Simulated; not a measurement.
# Timings for CH3AlF: r²SCAN, CCSD(T) and more

CH3AlF has 6 atoms, and is taken here with a charge of +1 and with spin multiplicity 1. A run at the CCSD(T)/def2-TZVPP level (146 basis functions) needed 41 s, on 1 thread of an AMD EPYC (Zen 3).

Neighbour distances include: Al–F 1.76 Å, Al–C 1.95 Å, C–F 1.62 Å, Al–H 1.51 Å. Single points, computed with an electronic-structure code. Each one ran with 1 thread of an AMD EPYC (Zen 3).

| Method | Basis | Energy (hartree) | Wall time | Notes |
| --- | --- | --- | --- | --- |
| r²SCAN-D4 | def2-SVP (61 functions) | −381.57416 | 2.6 s | no search from other starts |
| HF | STO-3G (22 functions) | −376.00657 | 0.39 s |  |

No cost ratio is given, since the runs differ in settings.

Another geometry was used too. Neighbour distances include: Al–F 1.85 Å, Al–C 1.91 Å, C–F 1.57 Å, Al–H 1.55 Å. Single point, run with an electronic-structure code. Settings: def2-TZVPP (146 functions). CCSD(T) (7 frozen orbitals) took 41 s on 1 thread of an AMD EPYC (Zen 3). Result: energy −381.25352 hartree, correlation energy −0.51361 hartree.

The CCSD(T)/def2-TZVPP run was launched with `dft run input.yaml --threads 1 --pin off --max-ram 2610MiB --events-out events.jsonl --progress --plain --runs-dir runs`.

Each time is the wall time of a single run on a host shared with other jobs, which makes it rough. The times of the program are those of a development build of December 2026. Unless noted, its times include a search for a lower state from other starts. The results hold for the settings shown, and need not be converged.
